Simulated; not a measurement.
# CH2Ge: results and run times by method

CH2Ge has 4 atoms, and is taken here as neutral and with spin multiplicity 5, which need not be its ground state. A run at the CCSDTQ/cc-pVDZ level (51 basis functions) needed 51 s, on one NVIDIA H100 GPU and 2 threads of an AMD EPYC 7R13 (Zen 3). Every run below took under a minute.

Neighbour distances: Ge–C 1.90 Å, Ge–H 1.59 Å, C–H 1.09 Å. Single points, computed with an electronic-structure code.

| Method | Basis | Energy (hartree) | Correlation energy (hartree) | Wall time | Hardware | Notes |
| --- | --- | --- | --- | --- | --- | --- |
| PBE | cc-pVTZ (101 functions) | −2115.71647 | – | 6.0 s | 1 × NVIDIA H100 + 2 threads, AMD EPYC 7R13 (Zen 3) | unrestricted |
| r²SCAN | cc-pVTZ (101 functions) | −2116.06527 | – | 2.5 s | 1 × NVIDIA H100 + 2 threads, AMD EPYC 7R13 (Zen 3) | unrestricted |
| HF | cc-pVTZ (101 functions) | −2114.25943 | – | 1.5 s | 1 thread, AMD EPYC 7R13 (Zen 3) | unrestricted |
| B3LYP | cc-pVTZ (101 functions) | −2116.13581 | – | 2.4 s | 1 × NVIDIA H100 + 2 threads, AMD EPYC 7R13 (Zen 3) | unrestricted |
| PBE0 | cc-pVTZ (101 functions) | −2115.78221 | – | 1.8 s | 1 × NVIDIA H100 + 2 threads, AMD EPYC 7R13 (Zen 3) | unrestricted |
| ωB97M-V | cc-pVTZ (101 functions) | −2115.94943 | – | 5.5 s | 1 × NVIDIA H100 + 2 threads, AMD EPYC 7R13 (Zen 3) | unrestricted |
| B2PLYP | cc-pVTZ (101 functions) | −2115.63796 | – | 4.5 s | 1 × NVIDIA H100 + 2 threads, AMD EPYC 7R13 (Zen 3) | 15 frozen orbitals; unrestricted |
| RPA@PBE | cc-pVTZ (101 functions) | −2114.60302 | −0.37684 | 3.1 s | 1 × NVIDIA H100 + 2 threads, AMD EPYC 7R13 (Zen 3) | 15 frozen orbitals; unrestricted |
| CCSD(T) | cc-pVTZ (101 functions) | −2114.47434 | −0.21489 | 7.5 s | 1 × NVIDIA H100 + 2 threads, AMD EPYC 7R13 (Zen 3) | 15 frozen orbitals; unrestricted |
| CCSDT(Q) | cc-pVTZ (101 functions) | −2114.47576 | −0.21631 | 21 s | 1 × NVIDIA H100 + 2 threads, AMD EPYC 7R13 (Zen 3) | 15 frozen orbitals; unrestricted |
| CCSDTQ | cc-pVDZ (51 functions) | −2114.35337 | −0.18388 | 51 s | 1 × NVIDIA H100 + 2 threads, AMD EPYC 7R13 (Zen 3) | 15 frozen orbitals; restricted open-shell |

No ratio to PBE/cc-pVTZ is drawn for the higher levels, because of different settings or searches for a lower state. CCSDT(Q)/cc-pVTZ lies 1.42 millihartree below CCSD(T)/cc-pVTZ. A busy host probably lengthened the run of CCSDTQ/cc-pVDZ.

The CCSDTQ/cc-pVDZ run was launched with `dft run in.yaml --threads 2 --pin off --events-out ev --progress --plain --max-ram 16896MiB --backend cuda --devices 0, --max-vram 18GiB`.

Times are wall-clock times, each measured once on a shared host, where other jobs can slow it. Other jobs may have used the GPU too. The program was a development build of December 2026, and later builds may differ in speed. Unless noted, its times include a search for a lower state from other starts. Results belong to these settings; their convergence is not shown here.
